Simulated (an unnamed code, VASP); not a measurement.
# CaMg2 at 2 levels of theory: results, times and hardware

The system is a crystal of composition CaMg2. A relaxation of cell and atoms at the r²SCAN level (3 atoms, 6×6×3 k mesh) finished in 79 s in the unnamed code, on 1 thread of an Arm Neoverse V1.

Starting cell: 3 atoms, space group P-3m1, edges of 3.605, 3.605 and 5.601 Å, angles of 90°, 90° and 60°, 21.02 Å³ per atom. Relaxation of cell and atoms, run with the unnamed code. Settings: plane waves to 500 eV with PAW; a 6×6×3 k mesh; no spin polarisation. r²SCAN took 79 s on 1 thread of an Arm Neoverse V1. Result: relaxed volume 29.50 Å³/atom, no gap.

Another cell: 6 atoms, space group P-3m1, edges of 3.445, 3.445 and 16.887 Å, angles of 90°, 90° and 120°, 28.93 Å³ per atom. Single point with forces and stress, run with VASP 6.6.1. Settings: plane waves to 520 eV with PAW (Ca_sv, Mg); a 9×9×2 k mesh; no spin polarisation; LDA. Result: no gap, pressure −2.0 GPa, largest force 0.128 eV/Å.

The r²SCAN run was launched with `dft run input.yaml --threads 1 --pin off --max-ram 2560MiB --backend cpu --events-out ev --progress --plain --runs-dir out`.

Times are wall-clock times, each measured once on a shared host, where other jobs can slow it. The unnamed code was a development build of December 2026, and later builds may differ in speed. The results hold for the settings shown, and need not be converged.
